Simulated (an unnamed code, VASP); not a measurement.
NaHgH3 at 2 levels of theory: results, times and hardware

The system is a crystal of composition NaHgH3. A relaxation of cell and atoms at the r²SCAN+rVV10 level (10 atoms, 6×6×6 k mesh) finished in 1.9 min in the unnamed code, on 4 threads of an Arm Neoverse V1.

Starting cell: 10 atoms, space group R-3, edges of 6.351 Å, angles of 51.5°, 14.50 Å³ per atom. Relaxation of cell and atoms, run with the unnamed code. Further output: fields on a grid. Settings: plane waves to 500 eV with PAW; a 6×6×6 k mesh; no spin polarisation. r²SCAN+rVV10 took 1.9 min on 4 threads of an Arm Neoverse V1. Result: relaxed volume 14.43 Å³/atom, gap 2.02 eV.

The cell is the same as at the start above. Single point with forces and stress, run with VASP 6.6.1. Settings: plane waves to 500 eV with PAW (H, Hg, Na_pv); a 4×4×4 k mesh; no spin polarisation; PBEsol. Result: gap 1.38 eV, pressure 0.1 GPa, largest force 0.042 eV/Å.

The r²SCAN+rVV10 run was launched with:
    dft run input.yaml --threads 4 --pin off --max-ram 4608MiB --backend cpu --events-out ev --progress --plain --runs-dir out

Each time is the wall time of a single run on a shared host, where other jobs can slow it. The times of the unnamed code are those of a development build of December 2026. Gaps are read on the k mesh, which can miss the band edges. Results belong to these settings; their convergence is not shown here.
